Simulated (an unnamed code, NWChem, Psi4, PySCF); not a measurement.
KHO: results and run times by method

KHO (SMILES [OH][K]) has 3 atoms, and is taken here as neutral and with spin multiplicity 1. A run at the CCSD(T)/def2-TZVPPD level (93 basis functions) needed 12 s in the unnamed code, on 1 thread of an Arm Neoverse N1.

Neighbour distances: K–O 2.21 Å, O–H 0.95 Å. Single points, computed with the unnamed code.

Method    Basis                       Energy (hartree)  Correlation energy (hartree)  HOMO–LUMO gap (eV)  Wall time  Hardware                   Notes
SVWN5     def2-TZVPPD (93 functions)  −673.53404        –                             2.46                4.5 s      1 thread, Arm Neoverse N1
revPBE    def2-TZVPPD (93 functions)  −675.67824        –                             1.98                6.6 s      1 thread, Arm Neoverse N1
r²SCAN    def2-TZVPPD (93 functions)  −675.72975        –                             3.03                13 s       1 thread, Arm Neoverse N1
HF        def2-TZVPPD (93 functions)  −674.64136        –                             8.80                2.7 s      1 thread, Arm Neoverse N1
B3LYP     def2-TZVPPD (93 functions)  −675.82106        –                             3.59                8.7 s      1 thread, Arm Neoverse N1
PBE0      def2-TZVPPD (93 functions)  −675.54958        –                             4.07                7.2 s      1 thread, Arm Neoverse N1
ωB97M-V   def2-TZVPPD (93 functions)  −675.75455        –                             6.98                71 s       1 thread, Arm Neoverse N1
PBE-QIDH  def2-TZVPPD (93 functions)  −675.44332        –                             –                   12 s       1 thread, Arm Neoverse N1  6 frozen orbitals
MP2       def2-TZVPPD (93 functions)  −675.07467        −0.43330                      –                   3.3 s      1 thread, Arm Neoverse N1  6 frozen orbitals
RPA@PBE   def2-TZVPPD (93 functions)  −675.27503        −0.65185                      –                   13 s       1 thread, Arm Neoverse N1  6 frozen orbitals
CCSD(T)   def2-TZVPPD (93 functions)  −675.09601        −0.45465                      –                   12 s       1 thread, Arm Neoverse N1  6 frozen orbitals
CCSDT     STO-3G (19 functions)       −667.46069        −0.06650                      –                   0.62 s     1 thread, Arm Neoverse V1  6 frozen orbitals
CCSDT(Q)  STO-3G (19 functions)       −667.46222        −0.06803                      –                   0.85 s     1 thread, Arm Neoverse V1  6 frozen orbitals
CCSDTQ    STO-3G (19 functions)       −667.46109        −0.06690                      –                   15 s       1 thread, Arm Neoverse V1  6 frozen orbitals
full CI   STO-3G (19 functions)       −667.46097        –                             –                   6.9 s      1 thread, Arm Neoverse V1  6 frozen orbitals

On like hardware and at like settings, PBE-QIDH/def2-TZVPPD took about 2.7 times as long as SVWN5/def2-TZVPPD, MP2/def2-TZVPPD about 0.73 times and RPA@PBE/def2-TZVPPD about 2.9 times. A ratio under one can come from fewer iterations or a quieter host. No ratio to SVWN5/def2-TZVPPD is drawn for some of the others, since the runs differ in hardware or settings. MP2/def2-TZVPPD gives 95 % of the correlation energy of CCSD(T)/def2-TZVPPD.

The geometry is the same as above. Single points, computed with Psi4 1.11.

Method  Basis                       Energy (hartree)  Correlation energy (hartree)  HOMO–LUMO gap (eV)  Dipole (D)  Notes
PBE     def2-TZVPPD (93 functions)  −675.50650        –                             2.16                7.26
r²SCAN  def2-TZVPPD (93 functions)  −675.72976        –                             3.03                7.36        also forces
HF      def2-TZVPPD (93 functions)  −674.64136        –                             8.80                7.56        also forces
B3LYP   6-31G* (40 functions)       −675.71278        –                             2.46                6.30        Cartesian functions; also forces
B2PLYP  def2-TZVPPD (93 functions)  −675.60922        –                             –                   –           6 frozen orbitals; density fitting for correlation
MP2     def2-TZVPPD (93 functions)  −675.07467        −0.43330                      –                   –           6 frozen orbitals
MP3     def2-TZVPPD (93 functions)  −675.08009        −0.43873                      –                   –           6 frozen orbitals
CCSD    def2-TZVPPD (93 functions)  −675.08351        −0.44215                      –                   –           6 frozen orbitals

MP2/def2-TZVPPD gives 98 % of the correlation energy of CCSD/def2-TZVPPD.

The geometry is the same as above. Single points, run with PySCF 2.14.0.

Method    Basis                       Energy (hartree)  Correlation energy (hartree)  HOMO–LUMO gap (eV)  Dipole (D)  Notes
PBE       def2-TZVPPD (93 functions)  −675.50650        –                             2.16                7.26
r²SCAN    def2-TZVPPD (93 functions)  −675.72975        –                             3.03                7.36
PBE0      def2-TZVPPD (93 functions)  −675.54958        –                             4.07                7.36
B2PLYP    def2-TZVPPD (93 functions)  −675.60921        –                             –                   –           6 frozen orbitals
MP2       STO-3G (19 functions)       −667.44552        −0.05134                      –                   –           6 frozen orbitals
CISD      STO-3G (19 functions)       −667.45466        −0.06048                      –                   –           6 frozen orbitals
CCSD(T)   def2-TZVPPD (93 functions)  −675.09601        −0.45465                      –                   –           6 frozen orbitals
CCSDT(Q)  STO-3G (19 functions)       −667.46222        −0.06803                      –                   –           6 frozen orbitals

The geometry is the same as above. Single points, run with NWChem 7.3.0. Settings: def2-TZVPPD (93 functions).

Method   Energy (hartree)  Correlation energy (hartree)  HOMO–LUMO gap (eV)  Dipole (D)  Notes
PBE      −675.50650        –                             2.16                7.26        also forces
M06-L    −675.78173        –                             2.37                7.42        also forces
HF       −674.64136        –                             –                   7.56        also forces
B3LYP    −675.82106        –                             –                   –           also forces
B2PLYP   −675.60921        –                             –                   –           6 frozen orbitals
MP2      −675.07467        −0.43330                      –                   –           6 frozen orbitals; also forces
CCSD(T)  −675.09601        −0.45465                      –                   –           6 frozen orbitals

MP2 gives 95 % of the correlation energy of CCSD(T).

The CCSD(T)/def2-TZVPPD (unnamed code) run was launched with:
    dft run job.yaml --threads 1 --pin off --max-ram 3480MiB --events-out events.jsonl --progress --plain --runs-dir runs

Times are wall-clock times, each measured once on a shared host, where other jobs can slow it. The unnamed code was a development build of December 2026, and later builds may differ in speed. Unless noted, its times include a search for a lower state from other starts. The results hold for the settings shown, and need not be converged.
